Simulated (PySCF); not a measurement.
Timings for CH6NOPSi: KT3 and PBE0

CH6NOPSi (SMILES NC(=O)[SiH2]P) has 11 atoms, and is taken here as neutral and with spin multiplicity 1. An NMR calculation at the PBE0/pcSseg-1 level (129 basis functions) finished in 9.8 s in PySCF, on 1 thread of an Arm Neoverse V2. Every run below took under a minute.

Neighbour distances include: Si–P 2.25 Å, Si–C 1.93 Å, C–O 1.21 Å, C–N 1.35 Å. NMR calculations with field gradients, run with PySCF 2.14.0 (with in-house routines). Settings: pcSseg-1 (129 functions); density fitting. Each one ran with 1 thread of an Arm Neoverse V2.

Method  Mean C shielding (ppm)  Mean H shielding (ppm)  HOMO–LUMO gap (eV)  Wall time  Notes
KT3     24.3                    28.10                   4.52                18 s       also a triplet excitation and fields on a grid
PBE0    9.4                     27.95                   6.76                9.8 s

No cost ratio is given, since the runs differ in settings.

Each time is the wall time of a single run on a host shared with other jobs, which makes it rough. The results hold for the settings shown, and need not be converged.
